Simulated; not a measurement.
# What HF and r²SCAN cost for CAlFO2

CAlFO2 has 5 atoms, and is taken here as neutral and with spin multiplicity 1. A run at the r²SCAN-D4/def2-SVP level (74 basis functions) took 2.0 s, on 1 thread of an Arm Neoverse V1. Every run below took under ten seconds.

Neighbour distances: Al–F 1.64 Å, Al–C 2.26 Å, C–O 1.16 to 1.17 Å. Single points, computed with an electronic-structure code. Hardware for each run: 1 thread of an Arm Neoverse V1.

| Method | Basis | Energy (hartree) | Wall time | Notes |
| --- | --- | --- | --- | --- |
| r²SCAN-D4 | def2-SVP (74 functions) | −530.42532 | 2.0 s | no search from other starts |
| HF | STO-3G (29 functions) | −522.08357 | 0.16 s |  |

No ratio is drawn from the two times, since the runs differ in settings.

The r²SCAN-D4/def2-SVP run was launched with `dft run input.yaml --threads 1 --pin off --max-ram 2610MiB --events-out events.jsonl --progress --plain --runs-dir runs`.

Each time is the wall time of a single run on a host shared with other jobs, which makes it rough. The times of the program are those of a development build of December 2026. Unless noted, its times include a search for a lower state from other starts. Results belong to these settings; their convergence is not shown here.
